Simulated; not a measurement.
Timings for LiBNS2: r²SCAN, CCSD(T) and more

LiBNS2 has 5 atoms, and is taken here as neutral and with spin multiplicity 2. A run at the CCSD(T)/def2-SVP level (73 basis functions) finished in 16 s, on 1 thread of an Arm Neoverse V1.

Neighbour distances include: N–S 1.63 Å, B–S 1.68 Å, Li–S 2.38 to 2.67 Å, B–N 1.31 Å. Single points, computed with an electronic-structure code. Settings: unrestricted. Each one ran with 1 thread of an Arm Neoverse V1.

Method   Basis                       Energy (hartree)  Correlation energy (hartree)  Wall time  Notes
MP2      def2-TZVPP (165 functions)  −882.41671        −0.65092                      31 s       12 frozen orbitals
CCSD(T)  def2-SVP (73 functions)     −881.92460        −0.53377                      16 s       12 frozen orbitals

No ratio is drawn from the two times, since the runs differ in settings.

Another geometry was used too. Neighbour distances include: N–S 1.62 Å, B–S 1.67 Å, Li–S 2.47 to 2.48 Å, B–N 1.30 Å. Single point, run with an electronic-structure code. Settings: def2-SVP (73 functions); unrestricted; no search from other starts. r²SCAN-D4 took 4.8 s on 1 thread of an Arm Neoverse V1. Result: energy −883.15675 hartree.

The CCSD(T)/def2-SVP run was launched with:
    dft run input.yaml --threads 1 --pin off --max-ram 2610MiB --events-out events.jsonl --progress --plain --runs-dir runs

Times are wall-clock times, each measured once on a shared host, where other jobs can slow it. The program was a development build of December 2026, and later builds may differ in speed. Unless noted, its times include a search for a lower state from other starts. Results belong to these settings; their convergence is not shown here.
